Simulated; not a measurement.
The cost of calculations on GeSiNI

GeSiNI has 4 atoms, and is taken here as neutral and with spin multiplicity 1. A run at the CCSD(T)/def2-SVP level (90 basis functions) needed 24 s, on 1 thread of an Intel Xeon at 2.5 GHz (Skylake/Cascade Lake). Every run below took under a minute.

Neighbour distances: Si–I 2.54 Å, Ge–N 1.68 Å, Si–N 1.70 Å. Single points, computed with an electronic-structure code. Settings: core potential. Each one ran with 1 thread of an Intel Xeon at 2.5 GHz (Skylake/Cascade Lake).

Method   Basis                       Energy (hartree)  Correlation energy (hartree)  HOMO–LUMO gap (eV)  Dipole (D)  Wall time  Notes
PBE0     def2-TZVPD (193 functions)  −2718.58875       –                             3.49                4.47        28 s       also forces
MP2      def2-TZVPP (171 functions)  −2716.49064       −1.01709                      –                   –           28 s       19 frozen orbitals
CCSD(T)  def2-SVP (90 functions)     −2715.63102       −0.60082                      –                   –           24 s       19 frozen orbitals

No ratio to PBE0/def2-TZVPD is drawn for MP2/def2-TZVPP or CCSD(T)/def2-SVP, since the runs differ in settings.

Another geometry was used too. Neighbour distances: Si–I 2.54 Å, Ge–N 1.65 Å, Si–N 1.70 Å. Single point, run with an electronic-structure code. Settings: def2-SVP (90 functions); no search from other starts; core potential. r²SCAN-D4 took 4.8 s on 1 thread of an Intel Xeon at 2.5 GHz (Skylake/Cascade Lake). Result: energy −2718.64037 hartree.

The CCSD(T)/def2-SVP run was launched with:
    dft run input.yaml --threads 1 --pin off --max-ram 2610MiB --events-out events.jsonl --progress --plain --runs-dir runs

Each time is the wall time of a single run on a host shared with other jobs, which makes it rough. The program was a development build of December 2026, and later builds may differ in speed. Unless noted, its times include a search for a lower state from other starts. Results belong to these settings; their convergence is not shown here.
